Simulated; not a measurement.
# Timings for SiNH2Br: r²SCAN, PBE0 and more

SiNH2Br (SMILES N[Si]Br) has 5 atoms, and is taken here as neutral and with spin multiplicity 3, which need not be its ground state. A run at the PBE0/def2-TZVPD level (155 basis functions) needed 6.3 s, on 2 threads of an Intel Xeon Platinum 8259CL (Cascade Lake). Every run below took under ten seconds.

Neighbour distances: Si–Br 2.33 Å, Si–N 1.73 Å, N–H 1.01 Å. Single points, run with an electronic-structure code. Settings: unrestricted. Each one ran with 2 threads of an Intel Xeon Platinum 8259CL (Cascade Lake).

| Method | Basis | Energy (hartree) | Wall time | Notes |
| --- | --- | --- | --- | --- |
| r²SCAN-D4 | def2-SVP (74 functions) | −2919.06794 | 2.2 s | no search from other starts |
| HF | STO-3G (34 functions) | −2885.12968 | 0.34 s |  |

No ratio is drawn from the two times, since the runs differ in settings.

Another geometry was used too. Neighbour distances: Si–Br 2.32 Å, Si–N 1.71 Å, N–H 1.01 Å. Single point, computed with an electronic-structure code. Settings: def2-TZVPD (155 functions); unrestricted. PBE0 took 6.3 s on 2 threads of an Intel Xeon Platinum 8259CL (Cascade Lake). Result: energy −2919.10563 hartree.

The PBE0/def2-TZVPD run was launched with `dft run input.yaml --threads 2 --pin off --max-ram 4350MiB --events-out events.jsonl --progress --plain --runs-dir runs`.

Times are wall-clock times, each measured once on a shared host, where other jobs can slow it. The times of the program are those of a development build of December 2026. Unless noted, its times include a search for a lower state from other starts. The results hold for the settings shown, and need not be converged.
